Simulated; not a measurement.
# What PBE and CCSD(T) cost for C5Ge2

C5Ge2 has 7 atoms, and is taken here as neutral and with spin multiplicity 1. A run at the CCSD(T)/def2-SVP level (134 basis functions) finished in 26 s, on 4 threads of an Arm Neoverse V1, building on an earlier run. Every run below took under a minute.

Neighbour distances: Ge–C 1.90 to 2.33 Å, C–C 1.28 to 1.52 Å. Single points, run with an electronic-structure code. Settings: no search from other starts; started from an earlier run. Each run used 4 threads of an Arm Neoverse V1.
- PBE-D4 (def2-TZVP, 251 functions; also forces): 4.1 s; energy −4343.48707 hartree, HOMO–LUMO gap 1.82 eV, dipole 1.97 D
- r²SCAN-D4 (def2-TZVP, 251 functions): 7.5 s; energy −4344.19700 hartree, HOMO–LUMO gap 2.04 eV
- B3LYP-D4 (def2-TZVP, 251 functions): 6.0 s; energy −4344.42691 hartree, HOMO–LUMO gap 3.01 eV
- PBE0-D4 (def2-TZVP, 251 functions): 6.5 s; energy −4343.57277 hartree, HOMO–LUMO gap 3.38 eV
- ωB97M-V (def2-TZVP, 251 functions): 18 s; energy −4344.04156 hartree, HOMO–LUMO gap 7.13 eV
- CCSD(T) (def2-SVP, 134 functions; 23 frozen orbitals): 26 s; energy −4340.17763 hartree, correlation energy −1.10465 hartree

No ratio to PBE-D4/def2-TZVP is drawn for the higher levels, since the runs differ in settings.

The CCSD(T)/def2-SVP run was launched with `dft run in.yaml --threads 4 --pin off --events-out ev --progress --plain --max-ram 4787MiB`.

Each time is the wall time of a single run on a shared host, where other jobs can slow it. The program was a development build of December 2026, and later builds may differ in speed. The results hold for the settings shown, and need not be converged.
